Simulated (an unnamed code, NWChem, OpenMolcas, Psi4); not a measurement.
CH5BClNO: results and run times by method

CH5BClNO (SMILES NB(Cl)CO) has 10 atoms, and is taken here as neutral and with spin multiplicity 1. A run at the CCSD(T)/def2-TZVPP level (236 basis functions) finished in the unnamed code, on one NVIDIA H100 GPU and 2 threads of an AMD EPYC 7R13 (Zen 3).

Neighbour distances include: B–Cl 1.78 Å, C–O 1.41 Å, B–N 1.39 Å, B–C 1.58 Å. Single points, computed with OpenMolcas 26.06. Settings: 6-31G* (84 functions). Each run used 1 thread of an AMD EPYC 7R43 (Zen 3).

Method   Energy (hartree)  Correlation energy (hartree)  HOMO–LUMO gap (eV)  Dipole (D)  Wall time  Notes
PBE      −655.75543        –                             5.02                3.53        47 s       also forces
revPBE   −656.03970        –                             5.08                3.51        45 s       also forces
TPSS     −656.23493        –                             5.33                3.59        61 s       also forces
r²SCAN   −656.04881        –                             5.78                3.59        59 s       also forces
HF       −654.33154        –                             16.10               3.68        12 s       also forces
B3LYP    −656.20843        –                             7.33                3.58        45 s       also forces
M06-2X   −656.09088        –                             10.44               3.64        47 s       also forces
PBE0     −655.81587        –                             7.82                3.61        43 s       also forces
B2PLYP   −655.83316        –                             –                   –           27 s       9 frozen orbitals
MP2      −655.00153        −0.66998                      –                   –           9.0 s      9 frozen orbitals
CCSD(T)  −655.06374        −0.73219                      –                   –           72 s       9 frozen orbitals

With matching settings and hardware, r²SCAN took about 1.3 times as long as PBE, and PBE0 about as long. No ratio to PBE is drawn for B2PLYP, MP2 or CCSD(T), since the runs differ in settings. MP2 gives 92 % of the correlation energy of CCSD(T).

Another geometry was used too. Neighbour distances include: B–Cl 1.78 Å, C–O 1.43 Å, B–N 1.38 Å, B–C 1.58 Å. Single points, computed with the unnamed code. Settings: def2-TZVPP (236 functions).

Method     Energy (hartree)  Correlation energy (hartree)  HOMO–LUMO gap (eV)  Dipole (D)  Hardware                                            Notes
PBE-D4     −655.90506        –                             5.53                2.08        2 threads, AMD EPYC 7R13 (Zen 3)                    also forces
r²SCAN-D4  −656.19119        –                             6.25                2.09        2 threads, AMD EPYC 7R13 (Zen 3)                    also forces
ωB97M-V    −656.23132        –                             11.86               2.05        2 threads, AMD EPYC 7R13 (Zen 3)                    also forces
B2PLYP     −656.04502        –                             –                   –           2 threads, AMD EPYC 7R13 (Zen 3)                    9 frozen orbitals
CCSD(T)    −655.45184        −0.98928                      –                   –           1 × NVIDIA H100 + 2 threads, AMD EPYC 7R13 (Zen 3)  9 frozen orbitals

Neighbour distances include: B–Cl 1.78 Å, C–O 1.41 Å, B–N 1.39 Å, B–C 1.58 Å. Single points, run with Psi4 1.11.

Method        Basis                    Energy (hartree)  HOMO–LUMO gap (eV)  Dipole (D)  Hardware                                                Notes
PBE-D3(BJ)    def2-SVP (99 functions)  −655.51191        5.08                3.43        1 thread, Intel Xeon at 2.5 GHz (Skylake/Cascade Lake)  density fitting
TPSSh-D3(BJ)  def2-SVP (99 functions)  −655.96835        6.47                3.54        1 thread, AMD EPYC 7R43 (Zen 3)                         density fitting
B2PLYP        6-31G* (84 functions)    −655.83314        –                   –           1 thread, Intel Xeon 6975P-C (Granite Rapids)           9 frozen orbitals; density fitting for correlation

No ratio to PBE-D3(BJ)/def2-SVP is drawn for TPSSh-D3(BJ)/def2-SVP or B2PLYP/6-31G*, since the runs differ in hardware and settings. A busy host probably lengthened the run of PBE-D3(BJ)/def2-SVP.

The geometry is the same as just above. Single points, run with NWChem 7.3.0. Settings: 6-31G* (84 functions). Each one ran with 1 thread of an Intel Xeon Platinum 8175M (Skylake).

Method   Energy (hartree)  Correlation energy (hartree)  HOMO–LUMO gap (eV)  Dipole (D)  Notes
PBE      −655.75542        –                             –                   –           also forces
HF       −654.33154        –                             16.10               3.68        also forces
PBE0     −655.81587        –                             7.82                3.61        also forces
MP2      −655.00153        −0.66998                      –                   –           9 frozen orbitals; also forces
CCSD(T)  −655.06374        −0.73219                      –                   –           9 frozen orbitals

With matching settings and hardware, PBE0 took about as long as PBE. No ratio to PBE is drawn for MP2 or CCSD(T), since the runs differ in settings. MP2 gives 92 % of the correlation energy of CCSD(T).

The CCSD(T)/def2-TZVPP run was launched with:
    dft run in.yaml --threads 2 --pin off --events-out ev --progress --plain --max-ram 32768MiB --backend cuda --devices 0, --max-vram 18GiB

Times are wall-clock times, each measured once on a shared host, where other jobs can slow it. The results hold for the settings shown, and need not be converged.
